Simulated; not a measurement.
# What HF and r²SCAN cost for CH6BFMgSi

CH6BFMgSi has 11 atoms, and is taken here as neutral and with spin multiplicity 1. A run at the r²SCAN-D4/def2-SVP level (108 basis functions) finished in 2.3 s, on 2 threads of an Arm Neoverse V1. Every run below took under ten seconds.

Neighbour distances include: Mg–F 1.71 Å, Si–C 1.89 Å, Mg–C 2.13 Å, Mg–B 2.25 Å. Single points, run with an electronic-structure code. Hardware for each run: 2 threads of an Arm Neoverse V1.
- r²SCAN-D4 (def2-SVP, 108 functions; no search from other starts): 2.3 s; energy −655.59068 hartree
- HF (STO-3G, 39 functions): 0.18 s; energy −646.05966 hartree

No cost ratio is given, since the runs differ in settings.

The r²SCAN-D4/def2-SVP run was launched with `dft run input.yaml --threads 2 --pin off --max-ram 4350MiB --events-out events.jsonl --progress --plain --runs-dir runs`.

Times are wall-clock times, each measured once on a host shared with other jobs, which makes it rough. The times of the program are those of a development build of December 2026. Unless noted, its times include a search for a lower state from other starts. Results belong to these settings; their convergence is not shown here.
